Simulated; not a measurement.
# Timings for GaSnSiH7: LDA, CCSD(T) and more

GaSnSiH7 (SMILES [GaH2][SiH2][SnH3]) has 10 atoms, and is taken here as neutral and with spin multiplicity 1. A run at the CCSD(T)/def2-TZVPP level (238 basis functions) took 2.7 min, on 4 threads of an Arm Neoverse V2. Every run below took under five minutes.

Neighbour distances include: Sn–Si 2.57 Å, Ga–Si 2.40 Å, Sn–H 1.71 Å, Ga–H 1.57 Å. Single points, run with an electronic-structure code. Settings: core potential. Hardware for each run: 4 threads of an Arm Neoverse V2.

| Method | Basis | Energy (hartree) | Correlation energy (hartree) | HOMO–LUMO gap (eV) | Dipole (D) | Wall time | Notes |
| --- | --- | --- | --- | --- | --- | --- | --- |
| LDA | def2-TZVPP (238 functions) | −2428.23294 | – | 3.26 | – | 1.4 s |  |
| revPBE-D4 | def2-TZVPP (238 functions) | −2432.69420 | – | 3.46 | – | 2.3 s |  |
| B97M-V | def2-TZVPP (238 functions) | −2432.39767 | – | 3.71 | – | 9.0 s |  |
| r²SCAN-D4 | def2-TZVPP (238 functions) | −2432.87061 | – | 3.82 | 0.41 | 5.5 s | also forces |
| BHLYP-D4 | def2-TZVPP (238 functions) | −2432.74045 | – | 6.72 | – | 4.0 s |  |
| HSE06-D4 | def2-TZVPP (238 functions) | −2432.45056 | – | 4.38 | – | 4.6 s |  |
| PBE0-D4 | def2-TZVPP (238 functions) | −2432.46099 | – | 5.12 | – | 4.2 s |  |
| B2PLYP | def2-TZVPP (238 functions) | −2432.11975 | – | – | – | 8.5 s | 18 frozen orbitals |
| MP2 | def2-QZVPP (451 functions) | −2430.80340 | −1.16851 | – | – | 24 s | 18 frozen orbitals |
| RPA@PBE | def2-TZVPP (238 functions) | −2430.67012 | −1.15551 | – | – | 7.0 s | 18 frozen orbitals |
| CCSD(T) | def2-TZVPP (238 functions) | −2430.34479 | −0.76109 | – | – | 2.7 min | 18 frozen orbitals |

At the same numerical settings on the same kind of machine, B2PLYP/def2-TZVPP took about 5.9 times as long as LDA/def2-TZVPP, RPA@PBE/def2-TZVPP about 4.8 times and CCSD(T)/def2-TZVPP about 110 times. No ratio to LDA/def2-TZVPP is drawn for r²SCAN-D4/def2-TZVPP or MP2/def2-QZVPP, since the runs differ in settings.

The CCSD(T)/def2-TZVPP run was launched with `dft run in.yaml --threads 4 --pin off --events-out ev --progress --plain --max-ram 10444MiB`.

Times are wall-clock times, each measured once on a shared host, where other jobs can slow it. The program was a development build of December 2026, and later builds may differ in speed. Unless noted, its times include a search for a lower state from other starts. The results hold for the settings shown, and need not be converged.
